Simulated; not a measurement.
CH7BGaN: results and run times by method

CH7BGaN (SMILES B[NH][GaH][CH3]) has 11 atoms, and is taken here as neutral and with spin multiplicity 1. A run at the CCSD(T)/def2-TZVPP level (239 basis functions) took 88 s, on 4 threads of an AMD EPYC 7B13 (Zen 3). Every run below took under five minutes.

Neighbour distances include: Ga–N 1.86 Å, Ga–C 1.95 Å, B–N 1.40 Å, Ga–H 1.57 Å. Single points, run with an electronic-structure code. Each run used 4 threads of an AMD EPYC 7B13 (Zen 3).

Method      Basis                       Energy (hartree)  Correlation energy (hartree)  HOMO–LUMO gap (eV)  Dipole (D)  Wall time  Notes
LDA         def2-TZVPP (239 functions)  −2042.68419       –                             4.71                –           1.0 s
revPBE-D4   def2-TZVPP (239 functions)  −2046.70427       –                             5.03                –           1.5 s
B97M-V      def2-TZVPP (239 functions)  −2046.49898       –                             5.45                –           5.5 s
r²SCAN-D4   def2-TZVPP (239 functions)  −2046.77924       –                             5.55                1.48        3.3 s      also forces
HSE06-D4    def2-TZVPP (239 functions)  −2046.45311       –                             6.37                –           2.4 s
PBE0-D4     def2-TZVPP (239 functions)  −2046.46187       –                             7.14                –           2.1 s
r²SCANh-D4  def2-TZVPP (239 functions)  −2046.76425       –                             6.34                –           3.6 s
PBE-QIDH    def2-TZVPP (239 functions)  −2046.10510       –                             –                   –           3.9 s      12 frozen orbitals
MP2         def2-QZVPP (470 functions)  −2045.47756       −1.00878                      –                   –           16 s       12 frozen orbitals
RPA@PBE     def2-TZVPP (239 functions)  −2045.57220       −1.20832                      –                   –           4.5 s      12 frozen orbitals
CCSD(T)     def2-TZVPP (239 functions)  −2045.21284       −0.79049                      –                   –           88 s       12 frozen orbitals

On like hardware and at like settings, PBE-QIDH/def2-TZVPP took about 3.9 times as long as LDA/def2-TZVPP, RPA@PBE/def2-TZVPP about 4.5 times and CCSD(T)/def2-TZVPP about 88 times. No ratio to LDA/def2-TZVPP is drawn for r²SCAN-D4/def2-TZVPP or MP2/def2-QZVPP, since the runs differ in settings.

Neighbour distances at the start include: Ga–N 1.88 Å, Ga–C 2.02 Å, B–N 1.40 Å, Ga–H 1.58 Å. Geometry optimisations, run with an electronic-structure code.

Method     Basis                      Energy (hartree)  Dipole (D)  Wall time  Hardware
r²SCAN-D4  def2-SVP (109 functions)   −2046.39341       1.54        23 s       2 threads, Intel Xeon at 2.8 GHz (Skylake/Cascade Lake)
PBE0-D4    def2-TZVP (183 functions)  −2046.45926       1.51        21 s       4 threads, AMD EPYC 7B13 (Zen 3)

No ratio is drawn from the two times, since the runs differ in hardware and settings.

The CCSD(T)/def2-TZVPP run was launched with:
    dft run in.yaml --threads 4 --pin off --events-out ev --progress --plain --max-ram 10444MiB

Each time is the wall time of a single run on a shared host, where other jobs can slow it. The program was a development build of December 2026, and later builds may differ in speed. Unless noted, its times include a search for a lower state from other starts. Results belong to these settings; their convergence is not shown here.
